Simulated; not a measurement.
# Timings for C6H16CuN6S2: PBE, RPA@PBE and more

C6H16CuN6S2 has 31 atoms, and is taken here as neutral and with spin multiplicity 2. A run at the RPA@PBE/def2-SVP level (315 basis functions) took 7.5 s, on one NVIDIA H100 GPU and 2 threads of an AMD EPYC 7R13 (Zen 3), building on an earlier run. Every run below took under a minute.

Neighbour distances include: Cu–N 2.05 to 2.23 Å, C–S 1.62 Å, C–N 1.21 to 1.47 Å, C–C 1.53 Å. Single points, computed with an electronic-structure code. Settings: unrestricted; no search from other starts. Hardware for each run: one NVIDIA H100 GPU and 2 threads of an AMD EPYC 7R13 (Zen 3).

| Method | Basis | Energy (hartree) | Correlation energy (hartree) | Wall time | Notes |
| --- | --- | --- | --- | --- | --- |
| PBE-D4 | def2-SVP (315 functions) | −3001.64150 | – | 7.5 s | started from an earlier run |
| r²SCAN-D4 | def2-TZVP (587 functions) | −3003.66236 | – | 15 s | density fitting; started from an earlier run |
| HF | STO-3G (112 functions) | −2962.94686 | – | 10 s |  |
| PBE0-D4 | def2-SVP (315 functions) | −3001.73836 | – | 9.0 s | started from an earlier run |
| MP2 | def2-SVP (315 functions) | −2998.78600 | −2.36374 | 6.0 s | 31 frozen orbitals; started from an earlier run |
| RPA@PBE | def2-SVP (315 functions) | −2999.95734 | −3.76681 | 7.5 s | 31 frozen orbitals; started from an earlier run |

No ratio to PBE-D4/def2-SVP is drawn for the higher levels, because of different settings or a start from an earlier run. ⟨S²⟩ of the unrestricted determinant reaches 1.85, against 0.75 for a pure spin state.

The RPA@PBE/def2-SVP run was launched with `dft run in.yaml --threads 2 --pin off --events-out ev --progress --plain --max-ram 20480MiB --backend cuda --devices 0, --max-vram 18GiB`.

Times are wall-clock times, each measured once on a shared host, where other jobs can slow it. Other jobs may have used the GPU too. The times of the program are those of a development build of December 2026. The results hold for the settings shown, and need not be converged.
